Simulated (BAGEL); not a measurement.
# SiP2H7: results and run times by method

SiP2H7 (SMILES P[SiH2][PH3+]) has 10 atoms, and is taken here with a charge of +1 and with spin multiplicity 1. A run at the B3LYP/6-31G* level (68 basis functions) took 6.9 s in BAGEL, on 1 thread of an Arm Neoverse V2.

Neighbour distances: Si–P 2.23 to 2.39 Å, P–H 1.38 to 1.40 Å, Si–H 1.46 to 1.47 Å. Single points, run with BAGEL 1.2.2. Settings: 6-31G* (68 functions); density fitting with qzvpp-jkfit. Each run used 1 thread of an Arm Neoverse V2.

| Method | Energy (hartree) | HOMO–LUMO gap (eV) | Wall time |
| --- | --- | --- | --- |
| HF | −974.16958 | 12.60 | 1.2 s |
| B3LYP | −976.12599 | 6.25 | 6.9 s |
| PBE0 | −975.67839 | 6.65 | 6.6 s |

No ratio to HF is drawn for B3LYP or PBE0, because of a very short run.

The B3LYP run was launched with `BAGEL_NUM_THREADS=1 BAGEL input.json > input.out`.

Each time is the wall time of a single run on a host shared with other jobs, which makes it rough. The results hold for the settings shown, and need not be converged.
